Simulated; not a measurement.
# The cost of calculations on C2H5AlSi

C2H5AlSi (SMILES [SiH3][C]1=[CH][AlH]1) has 9 atoms, and is taken here as neutral and with spin multiplicity 1. A run at the CCSD(T)/def2-TZVPP level (216 basis functions) needed 72 s, on 2 threads of an Intel Xeon Platinum 8259CL (Cascade Lake). Every run below took under five minutes.

Neighbour distances include: Si–C 1.85 Å, Al–C 1.85 to 1.87 Å, C–C 1.37 Å, Si–H 1.49 Å. Single points, computed with an electronic-structure code. Settings: def2-TZVPP (216 functions). Each one ran with 2 threads of an Intel Xeon Platinum 8259CL (Cascade Lake).

| Method | Energy (hartree) | Correlation energy (hartree) | HOMO–LUMO gap (eV) | Wall time | Notes |
| --- | --- | --- | --- | --- | --- |
| PBE-D4 | −610.70635 | – | – | 4.0 s |  |
| r²SCAN-D4 | −610.99702 | – | – | 7.0 s |  |
| B3LYP-D4 | −611.16033 | – | – | 4.8 s |  |
| PBE0-D4 | −610.76669 | – | 5.31 | 5.5 s |  |
| ωB97M-V | −611.02054 | – | – | 16 s |  |
| CCSD(T) | −610.03790 | −0.57558 | – | 72 s | 12 frozen orbitals |

At the same numerical settings on the same kind of machine, r²SCAN-D4 took about 1.8 times as long as PBE-D4, ωB97M-V about 4.0 times and CCSD(T) about 18 times.

The CCSD(T) run was launched with `dft run in.yaml --threads 2 --pin off --events-out ev --progress --plain --max-ram 4352MiB`.

Times are wall-clock times, each measured once on a shared host, where other jobs can slow it. The program was a development build of December 2026, and later builds may differ in speed. Unless noted, its times include a search for a lower state from other starts. The results hold for the settings shown, and need not be converged.
